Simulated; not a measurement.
# What PBE and RPA@PBE cost for V2N2

V2N2 has 4 atoms, and is taken here as neutral and with spin multiplicity 3, which need not be its ground state. A run at the RPA@PBE/def2-TZVP level (152 basis functions) finished in 7.5 s, on 4 threads of an Arm Neoverse V1, building on an earlier run. Every run below took under a minute.

Neighbour distances: V–V 1.97 Å, V–N 1.92 Å, N–N 1.34 Å. Single points, run with an electronic-structure code. Settings: unrestricted; no search from other starts. Each one ran with 4 threads of an Arm Neoverse V1.

| Method | Basis | Energy (hartree) | Correlation energy (hartree) | Wall time | Notes |
| --- | --- | --- | --- | --- | --- |
| BLYP-D4 | def2-TZVP (152 functions) | −1997.54376 | – | 9.0 s | started from an earlier run |
| PBE-D4 | def2-TZVP (152 functions) | −1996.92344 | – | 8.5 s | started from an earlier run |
| r²SCAN-D4 | def2-TZVP (152 functions) | −1997.33280 | – | 24 s | started from an earlier run |
| HF | STO-3G (46 functions) | −1973.50512 | – | 0.85 s |  |
| BHLYP-D4 | def2-TZVP (152 functions) | −1997.21447 | – | 15 s | started from an earlier run |
| LC-ωPBE | def2-TZVP (152 functions) | −1996.92205 | – | 13 s | started from an earlier run |
| PBE0-D4 | def2-TZVP (152 functions) | −1996.86387 | – | 13 s | started from an earlier run |
| RPA@PBE | def2-TZVP (152 functions) | −1996.21238 | −2.08460 | 7.5 s | 12 frozen orbitals; started from an earlier run |

No ratio to PBE-D4/def2-TZVP is drawn for the higher levels, because of a start from an earlier run. ⟨S²⟩ of the unrestricted determinant reaches 4.38, against 2.00 for a pure spin state.

The RPA@PBE/def2-TZVP run was launched with `dft run in.yaml --threads 4 --pin off --events-out ev --progress --plain --max-ram 3916MiB`.

Times are wall-clock times, each measured once on a host shared with other jobs, which makes it rough. The times of the program are those of a development build of December 2026. The results hold for the settings shown, and need not be converged.
